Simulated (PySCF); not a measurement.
# C3H10O2Si2 at 2 levels of theory: results, times and hardware

C3H10O2Si2 (SMILES CCC1O[SiH2]O[SiH2]1) has 17 atoms, and is taken here as neutral and with spin multiplicity 1. An NMR calculation at the B3LYP/pcSseg-1 level (183 basis functions) took 20 s in PySCF, on 1 thread of an AMD EPYC 7B13 (Zen 3). Every run below took under a minute.

Neighbour distances include: Si–O 1.62 to 1.66 Å, Si–C 1.93 Å, C–O 1.43 Å, C–C 1.52 to 1.53 Å. NMR calculations, computed with PySCF 2.14.0 (with in-house routines). Settings: pcSseg-1 (183 functions); density fitting. Each one ran with 1 thread of an AMD EPYC 7B13 (Zen 3).

| Method | Mean C shielding (ppm) | Mean H shielding (ppm) | HOMO–LUMO gap (eV) | Wall time | Notes |
| --- | --- | --- | --- | --- | --- |
| B3LYP | 141.0 | 28.74 | 7.85 | 20 s | continuum solvent, tetrahydrofuran |
| PBE0 | 147.1 | 28.63 | 8.22 | 20 s |  |

No cost ratio is given, since the runs differ in settings.

Each time is the wall time of a single run on a shared host, where other jobs can slow it. The results hold for the settings shown, and need not be converged.
